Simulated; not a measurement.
# How long does r²SCAN take for C4H10BF?

C4H10BF (SMILES CC(C)CBF) has 16 atoms, and is taken here as neutral and with spin multiplicity 1. A run at the r²SCAN-D4/def2-SVP level (134 basis functions) took 2.8 s, on 2 threads of an Arm Neoverse V1.

Neighbour distances include: B–F 1.32 Å, C–C 1.53 Å, B–C 1.58 Å, C–H 1.09 to 1.10 Å. Single points, run with an electronic-structure code. Each run used 2 threads of an Arm Neoverse V1.

| Method | Basis | Energy (hartree) | Wall time | Notes |
| --- | --- | --- | --- | --- |
| r²SCAN-D4 | def2-SVP (134 functions) | −282.82054 | 2.8 s | no search from other starts |
| HF | STO-3G (40 functions) | −277.93618 | 0.24 s |  |

No ratio is drawn from the two times, since the runs differ in settings.

The r²SCAN-D4/def2-SVP run was launched with `dft run input.yaml --threads 2 --pin off --max-ram 4350MiB --events-out events.jsonl --progress --plain --runs-dir runs`.

Times are wall-clock times, each measured once on a host shared with other jobs, which makes it rough. The program was a development build of December 2026, and later builds may differ in speed. Unless noted, its times include a search for a lower state from other starts. The results hold for the settings shown, and need not be converged.
